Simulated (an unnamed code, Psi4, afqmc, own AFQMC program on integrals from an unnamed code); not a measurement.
CHFNSi: results and run times by method

CHFNSi has 5 atoms, and is taken here as neutral and with spin multiplicity 2. A run at the CCSD(T)/def2-QZVPP level (271 basis functions) took 17 s in the unnamed code, on one NVIDIA H100 GPU and 1 thread of an AMD EPYC 7R13 (Zen 3).

Neighbour distances: Si–F 1.62 Å, Si–C 1.85 Å, C–N 1.16 Å, Si–H 1.49 Å. Single points, run with the unnamed code. Settings: unrestricted. Hardware for each run: one NVIDIA H100 GPU and 1 thread of an AMD EPYC 7R13 (Zen 3).

Method    Basis                       Energy (hartree)  Correlation energy (hartree)  Wall time  Notes
PBE       def2-TZVP (136 functions)   −482.52739        –                             1.3 s
r²SCAN    def2-TZVP (136 functions)   −482.76250        –                             1.7 s
B3LYP     def2-TZVP (136 functions)   −482.90241        –                             1.3 s
PBE0      def2-TZVP (136 functions)   −482.54964        –                             1.5 s
ωB97M-V   def2-TZVP (136 functions)   −482.81035        –                             4.8 s
B2PLYP    def2-TZVP (136 functions)   −482.64217        –                             1.7 s      8 frozen orbitals
CCSD(T)   def2-TZVPP (149 functions)  −482.10042        −0.71731                      13 s       8 frozen orbitals
CCSD(T)   def2-QZVPP (271 functions)  −482.16895        −0.76825                      17 s       8 frozen orbitals
CCSDT(Q)  def2-SVP (65 functions)     −481.60755        −0.57346                      31 s       8 frozen orbitals

No ratio to PBE/def2-TZVP is drawn for the higher levels, because of different settings or searches for a lower state.

The geometry is the same as above. Single point, computed with afqmc (an in-house AFQMC program). Settings: def2-SVP (65 functions); unrestricted; 21 correlated electrons; integrals made beforehand. AFQMC/HF (phaseless, with the HF trial state; statistical error 1.40 millihartree) result: energy −481.61120 hartree.

Another geometry was used too. Neighbour distances: Si–F 1.59 Å, Si–C 1.84 Å, C–N 1.15 Å, Si–H 1.48 Å. Single points, computed with Psi4 1.11. Settings: unrestricted.

Method             Basis                           Energy (hartree)  Correlation energy (hartree)  Dipole (D)  Notes
revPBE-D3(BJ)+ATM  aug-cc-pVTZ-DK (211 functions)  −482.62799        –                             2.90        density fitting
ωB97X-V            aug-cc-pVDZ (105 functions)     −482.69103        –                             3.02
DSD-PBEP86         aug-cc-pVDZ (105 functions)     −482.18986        –                             –           8 frozen orbitals
MP3                aug-cc-pVDZ (105 functions)     −481.88046        −0.57072                      –           8 frozen orbitals
CCSD               aug-cc-pVDZ (105 functions)     −481.89364        −0.58390                      –           8 frozen orbitals

The geometry is the same as just above. Single points, run with the unnamed code. Settings: aug-cc-pVDZ (105 functions); unrestricted. Each run used 1 thread of an Arm Neoverse V1.

Method  Energy (hartree)  Correlation energy (hartree)  Wall time  Notes
PBE     −482.44909        –                             13 s
HF      −481.30974        –                             12 s
MP2     −481.87360        −0.56386                      9.3 s      8 frozen orbitals

No ratio to PBE is drawn for MP2, because of searches for a lower state.

The CCSD(T)/def2-QZVPP run was launched with:
    dft run in.yaml --threads 1 --pin off --events-out ev --progress --plain --max-ram 24576MiB --backend cuda --devices 0, --max-vram 18GiB

Each time is the wall time of a single run on a shared host, where other jobs can slow it. Other jobs may have used the GPU too. The times of the unnamed code are those of a development build of December 2026. Unless noted, its times include a search for a lower state from other starts. The results hold for the settings shown, and need not be converged.
